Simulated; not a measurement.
# C7H5BrO2: results and run times by method

C7H5BrO2 has 15 atoms, and is taken here with a charge of +1 and with spin multiplicity 2. A run at the CCSD(T)/def2-TZVPP level (397 basis functions) took 4.1 min, on one NVIDIA H100 GPU and 5 threads of an AMD EPYC 7R13 (Zen 3). Every run below took under five minutes.

Neighbour distances include: C–Br 1.88 Å, C–O 1.20 to 1.34 Å, C–C 1.38 to 1.48 Å, O–H 0.97 Å. Single points, computed with an electronic-structure code. Settings: unrestricted.

| Method | Basis | Energy (hartree) | Correlation energy (hartree) | Wall time | Hardware | Notes |
| --- | --- | --- | --- | --- | --- | --- |
| PBE-D4 | def2-TZVPP (397 functions) | −2993.36041 | – | 5.5 s | 1 × NVIDIA H100 + 4 threads, AMD EPYC 7R13 (Zen 3) |  |
| r²SCAN-D4 | def2-TZVPP (397 functions) | −2993.98459 | – | 7.0 s | 1 × NVIDIA H100 + 4 threads, AMD EPYC 7R13 (Zen 3) |  |
| B3LYP-D4 | def2-TZVPP (397 functions) | −2994.27050 | – | 18 s | 1 × NVIDIA H100 + 5 threads, AMD EPYC 7R13 (Zen 3) |  |
| PBE0-D4 | def2-TZVPP (397 functions) | −2993.45134 | – | 23 s | 1 × NVIDIA H100 + 5 threads, AMD EPYC 7R13 (Zen 3) |  |
| ωB97M-V | def2-TZVPP (397 functions) | −2993.92878 | – | 15 s | 1 × NVIDIA H100 + 5 threads, AMD EPYC 7R13 (Zen 3) |  |
| B2PLYP | def2-TZVPP (397 functions) | −2993.50120 | – | 27 s | 1 × NVIDIA H100 + 5 threads, AMD EPYC 7R13 (Zen 3) | 18 frozen orbitals |
| MP2 | def2-QZVPP (752 functions) | −2992.26018 | −2.18099 | 34 s | 1 × NVIDIA H100 + 5 threads, AMD EPYC 7R13 (Zen 3) | 18 frozen orbitals |
| CCSD(T) | def2-TZVPP (397 functions) | −2991.90492 | −1.89242 | 4.1 min | 1 × NVIDIA H100 + 5 threads, AMD EPYC 7R13 (Zen 3) | 18 frozen orbitals |

No ratio to PBE-D4/def2-TZVPP is drawn for the higher levels, because of different hardware or settings or searches for a lower state. ⟨S²⟩ of the unrestricted determinant reaches 1.02, against 0.75 for a pure spin state. A busy host probably lengthened the runs of B3LYP-D4/def2-TZVPP and PBE0-D4/def2-TZVPP.

The CCSD(T)/def2-TZVPP run was launched with `dft run in.yaml --threads 5 --pin off --events-out ev --progress --plain --max-ram 66560MiB --backend cuda --devices 0, --max-vram 37GiB`.

Each time is the wall time of a single run on a host shared with other jobs, which makes it rough. Other jobs may have used the GPU too. The times of the program are those of a development build of December 2026. Unless noted, its times include a search for a lower state from other starts. Results belong to these settings; their convergence is not shown here.
